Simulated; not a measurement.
The cost of calculations on CH2Co

CH2Co has 4 atoms, and is taken here with a charge of +1 and with spin multiplicity 3, which need not be its ground state. A run at the CCSDT(Q)/def2-SVP level (55 basis functions) took 4.0 min, on 1 thread of an Arm Neoverse V1. Every run below took under five minutes.

Neighbour distances: Co–C 1.82 Å, C–H 1.09 Å. Single points, run with an electronic-structure code. Each one ran with 1 thread of an Arm Neoverse V1.

Method           Basis                    Energy (hartree)  Correlation energy (hartree)  Wall time  Notes
BLYP             def2-SVP (55 functions)  −1421.55628       –                             21 s       unrestricted
PBE              def2-SVP (55 functions)  −1421.20105       –                             20 s       unrestricted
r²SCAN           def2-SVP (55 functions)  −1421.45707       –                             53 s       unrestricted; also forces
HF               def2-SVP (55 functions)  −1419.89238       –                             15 s       unrestricted
B3LYP            def2-SVP (55 functions)  −1421.53280       –                             31 s       unrestricted
CAM-B3LYP        def2-SVP (55 functions)  −1421.54145       –                             36 s       unrestricted
ωB97M-V          def2-SVP (55 functions)  −1421.38614       –                             2.1 min    unrestricted; also forces
B2PLYP           def2-SVP (55 functions)  −1421.12621       –                             46 s       10 frozen orbitals; unrestricted
MP2              6-31G (42 functions)     −1420.05630       −0.24982                      8.5 s      10 frozen orbitals; restricted open-shell
RPA@PBE          def2-SVP (55 functions)  −1420.35028       −0.57549                      30 s       10 frozen orbitals; unrestricted
MRCISD+Q(10,10)  def2-SVP (55 functions)  −1420.20409       –                             92 s       frozen core; restricted open-shell
BCCD             6-31G* (55 functions)    −1420.19266       −0.27297                      56 s       10 frozen orbitals; unrestricted
CCSDT(Q)         def2-SVP (55 functions)  −1420.20974       −0.31737                      4.0 min    10 frozen orbitals; unrestricted

No ratio to PBE/def2-SVP is drawn for the higher levels, because of different settings or searches for a lower state. ⟨S²⟩ of the unrestricted determinant reaches 3.03, against 2.00 for a pure spin state. The T1 diagnostic reaches 0.091, so coupled cluster is less dependable here than usual.

The CCSDT(Q)/def2-SVP run was launched with:
    dft run in.yaml --threads 1 --pin off --events-out ev --progress --plain --max-ram 2393MiB

Times are wall-clock times, each measured once on a host shared with other jobs, which makes it rough. The program was a development build of December 2026, and later builds may differ in speed. Unless noted, its times include a search for a lower state from other starts. The results hold for the settings shown, and need not be converged.
